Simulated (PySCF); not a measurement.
# Timings for H6SeO2: CAM-B3LYP and PBE0

H6SeO2 (SMILES O.O.[SeH2]) has 9 atoms, and is taken here as neutral and with spin multiplicity 1. An NMR calculation at the PBE0/pcSseg-2 level (219 basis functions) finished in 26 s in PySCF, on 1 thread of an Arm Neoverse V1. Every run below took under a minute.

Neighbour distances: Se–H 1.47 to 1.48 Å, O–H 0.96 to 0.98 Å. No bond of normal length joins H2Se, H2O and H2O, which come within 1.85 Å. TDDFT calculation with polarisability, computed with PySCF 2.14.0 (with in-house routines). Settings: def2-SVPD (135 functions); density fitting. CAM-B3LYP (6 singlets and 2 triplets) took 14 s on 1 thread of an Arm Neoverse V1. Result: lowest singlet excitation 5.53 eV, HOMO–LUMO gap 9.04 eV.

The geometry is the same as above. NMR calculation with field gradients, run with PySCF 2.14.0 (with in-house routines). Settings: pcSseg-2 (219 functions); density fitting. PBE0 took 26 s on 1 thread of an Arm Neoverse V1. Result: mean H shielding 28.45 ppm, HOMO–LUMO gap 7.23 eV.

Times are wall-clock times, each measured once on a host shared with other jobs, which makes it rough. The results hold for the settings shown, and need not be converged.
